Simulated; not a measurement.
# PbI2 at 3 levels of theory: results, times and hardware

PbI2 has 3 atoms, and is taken here as neutral and with spin multiplicity 1. A run at the PBE0-D4/def2-TZVP level (150 basis functions) needed 1.2 s, on 4 threads of an Intel Xeon Platinum 8581C (Emerald Rapids), building on an earlier run.

Neighbour distances: Pb–I 2.89 Å, I–I 3.33 Å. Single points, run with an electronic-structure code. Settings: def2-TZVP (150 functions); no search from other starts; core potential; started from an earlier run. Each run used 4 threads of an Intel Xeon Platinum 8581C (Emerald Rapids).
- PBE-D4: 0.70 s; energy −788.40398 hartree, HOMO–LUMO gap 0.81 eV
- r²SCAN-D4: 1.2 s; energy −788.71043 hartree, HOMO–LUMO gap 1.08 eV
- PBE0-D4: 1.2 s; energy −788.41875 hartree, HOMO–LUMO gap 2.35 eV

No ratio to PBE-D4 is drawn for r²SCAN-D4 or PBE0-D4, because of a start from an earlier run.

The PBE0-D4 run was launched with `dft run in.yaml --threads 4 --pin off --events-out ev --progress --plain --max-ram 3916MiB`.

Each time is the wall time of a single run on a host shared with other jobs, which makes it rough. The program was a development build of December 2026, and later builds may differ in speed. The results hold for the settings shown, and need not be converged.
